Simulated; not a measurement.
The cost of calculations on C4H4F4Si

C4H4F4Si (SMILES FC1CC=C1[Si](F)(F)F) has 13 atoms, and is taken here as neutral and with spin multiplicity 3, which need not be its ground state. A run at the PBE0/def2-SVPD level (228 basis functions) needed 12 s, on 4 threads of an Arm Neoverse V1.

Neighbour distances include: Si–F 1.60 to 1.61 Å, Si–C 1.83 Å, C–F 1.37 Å, C–C 1.35 to 1.56 Å. Single point, computed with an electronic-structure code. Settings: def2-SVPD (228 functions); unrestricted. PBE0 took 12 s on 4 threads of an Arm Neoverse V1. Result: energy −842.53973 hartree.

Another geometry was used too. Neighbour distances include: Si–F 1.58 to 1.59 Å, Si–C 1.85 Å, C–F 1.37 Å, C–C 1.34 to 1.55 Å. Single point, run with an electronic-structure code. Settings: def2-SVP (150 functions); unrestricted; no search from other starts. r²SCAN-D4 took 5.1 s on 4 threads of an Arm Neoverse V1. Result: energy −842.89315 hartree.

The PBE0/def2-SVPD run was launched with:
    dft run input.yaml --threads 4 --pin off --max-ram 7830MiB --events-out events.jsonl --progress --plain --runs-dir runs

Times are wall-clock times, each measured once on a host shared with other jobs, which makes it rough. The times of the program are those of a development build of December 2026. Unless noted, its times include a search for a lower state from other starts. The results hold for the settings shown, and need not be converged.
